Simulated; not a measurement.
# The cost of calculations on InGeNH2F2

InGeNH2F2 has 7 atoms, and is taken here as neutral and with spin multiplicity 1. A run at the r²SCAN-D4/def2-SVP level (110 basis functions) took 2.4 s, on 2 threads of an Arm Neoverse V2. Every run below took under ten seconds.

Neighbour distances: In–F 2.31 to 2.46 Å, Ge–F 2.08 Å, Ge–N 1.82 Å, N–H 1.01 Å. Single points, computed with an electronic-structure code. Each one ran with 2 threads of an Arm Neoverse V2.

| Method | Basis | Energy (hartree) | HOMO–LUMO gap (eV) | Wall time | Notes |
| --- | --- | --- | --- | --- | --- |
| r²SCAN-D4 | def2-SVP (110 functions) | −2522.39871 | 4.16 | 2.4 s | no search from other starts; core potential |
| HF | STO-3G (62 functions) | −7985.57787 | – | 0.72 s |  |

No cost ratio is given, since the runs differ in settings.

The r²SCAN-D4/def2-SVP run was launched with `dft run input.yaml --threads 2 --pin off --max-ram 4350MiB --events-out events.jsonl --progress --plain --runs-dir runs`.

Each time is the wall time of a single run on a shared host, where other jobs can slow it. The times of the program are those of a development build of December 2026. Unless noted, its times include a search for a lower state from other starts. Results belong to these settings; their convergence is not shown here.
